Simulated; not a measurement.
# The cost of calculations on GeSi3

The system is a crystal of composition GeSi3. A relaxation of cell and atoms at the r²SCAN level (8 atoms, 6×6×6 k mesh) needed 34 s, on 2 threads of an Intel Xeon at 2.3 GHz.

Starting cell: 8 atoms, space group R-3m, edges of 5.431 Å, angles of 90°, 20.02 Å³ per atom. Relaxations of cell and atoms, run with an electronic-structure code. Settings: a 6×6×6 k mesh; no spin polarisation. Each one ran with 2 threads of an Intel Xeon at 2.3 GHz.

| Method | Basis | Relaxed volume (Å³/atom) | Gap (eV) | Wall time |
| --- | --- | --- | --- | --- |
| LDA | PAW, 420 eV | 20.23 | 0.30 | 18 s |
| r²SCAN | PAW, 500 eV | 20.73 | 0.61 | 34 s |

No cost ratio is given, since the runs differ in settings.

The r²SCAN run was launched with `dft run input.yaml --threads 2 --pin off --max-ram 6144MiB --backend cpu --events-out ev --progress --plain --runs-dir out`.

Times are wall-clock times, each measured once on a host shared with other jobs, which makes it rough. The program was a development build of December 2026, and later builds may differ in speed. Gaps are read on the k mesh, which can miss the band edges. The results hold for the settings shown, and need not be converged.
